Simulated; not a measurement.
# AlN: results and run times by method

The system is a periodic cell of composition AlN. A run at the HSE06 level (288 atoms, 1×1×1 shifted k mesh) finished in 6.7 min, on one NVIDIA GB300 GPU and 8 threads of an Arm Neoverse V2. Every run below took under ten minutes.

Cell: 288 atoms, space group P1, edges of 13.053, 16.956 and 14.951 Å, angles of 90°, 11.49 Å³ per atom. Single points with forces, populations and analysis of states, run with an electronic-structure code. Settings: plane waves to 420 eV with PAW; a 1×1×1 shifted k mesh; no spin polarisation; symmetry off. Each one ran with one NVIDIA GB300 GPU and 8 threads of an Arm Neoverse V2.

| Method | Gap (eV) | Largest force (eV/Å) | Wall time | Notes |
| --- | --- | --- | --- | --- |
| PBEsol | 1.90 | 41.584 | 19 s | also stress |
| HSE06 | 3.02 | 42.337 | 6.7 min |  |

No cost ratio is given, since the runs differ in settings. The gap is 1.12 eV wider with HSE06 than with PBEsol. The forces show that the atoms are well away from equilibrium.

Each time is the wall time of a single run on a host shared with other jobs, which makes it rough. Other jobs may have used the GPU too. The program was a development build of December 2026, and later builds may differ in speed. Gaps are read on the k mesh, which can miss the band edges. Results belong to these settings; their convergence is not shown here.
